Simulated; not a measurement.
# CH5InSeSi at 11 levels of theory: results, times and hardware

CH5InSeSi has 9 atoms, and is taken here as neutral and with spin multiplicity 1. A run at the CCSD(T)/def2-TZVPP level (241 basis functions) took 4.4 min, on 4 threads of an Arm Neoverse V1. Every run below took under five minutes.

Neighbour distances include: In–Se 3.04 Å, In–C 2.31 Å, C–Se 1.95 Å, Si–C 1.84 Å. Single points, computed with an electronic-structure code. Settings: core potential. Each run used 4 threads of an Arm Neoverse V1.

| Method | Basis | Energy (hartree) | Correlation energy (hartree) | HOMO–LUMO gap (eV) | Dipole (D) | Wall time | Notes |
| --- | --- | --- | --- | --- | --- | --- | --- |
| BLYP-D4 | def2-TZVPP (241 functions) | −2922.30710 | – | 2.53 | – | 3.0 s |  |
| revPBE-D4 | def2-TZVPP (241 functions) | −2922.12635 | – | 2.66 | – | 3.0 s |  |
| B97M-V | def2-TZVPP (241 functions) | −2921.81083 | – | 2.79 | – | 15 s |  |
| r²SCAN-D4 | def2-TZVPP (241 functions) | −2922.32808 | – | 2.98 | 1.71 | 7.0 s | also forces |
| HSE06-D4 | def2-TZVPP (241 functions) | −2921.86237 | – | 3.48 | – | 5.5 s |  |
| PBE0-D4 | def2-TZVPP (241 functions) | −2921.87009 | – | 4.22 | – | 4.6 s |  |
| r²SCANh-D4 | def2-TZVPP (241 functions) | −2922.30765 | – | 3.58 | – | 8.0 s |  |
| B2PLYP | def2-TZVPP (241 functions) | −2921.56672 | – | – | – | 8.5 s | 19 frozen orbitals |
| MP2 | def2-QZVPP (448 functions) | −2920.21451 | −1.37130 | – | – | 31 s | 19 frozen orbitals |
| RPA@PBE | def2-TZVPP (241 functions) | −2920.06505 | −1.34640 | – | – | 7.5 s | 19 frozen orbitals |
| CCSD(T) | def2-TZVPP (241 functions) | −2919.70139 | −0.91734 | – | – | 4.4 min | 19 frozen orbitals |

On like hardware and at like settings, B2PLYP/def2-TZVPP took about 2.8 times as long as BLYP-D4/def2-TZVPP, RPA@PBE/def2-TZVPP about 2.5 times and CCSD(T)/def2-TZVPP about 89 times. No ratio to BLYP-D4/def2-TZVPP is drawn for r²SCAN-D4/def2-TZVPP or MP2/def2-QZVPP, since the runs differ in settings.

The CCSD(T)/def2-TZVPP run was launched with `dft run in.yaml --threads 4 --pin off --events-out ev --progress --plain --max-ram 10444MiB`.

Each time is the wall time of a single run on a shared host, where other jobs can slow it. The times of the program are those of a development build of December 2026. Unless noted, its times include a search for a lower state from other starts. Results belong to these settings; their convergence is not shown here.
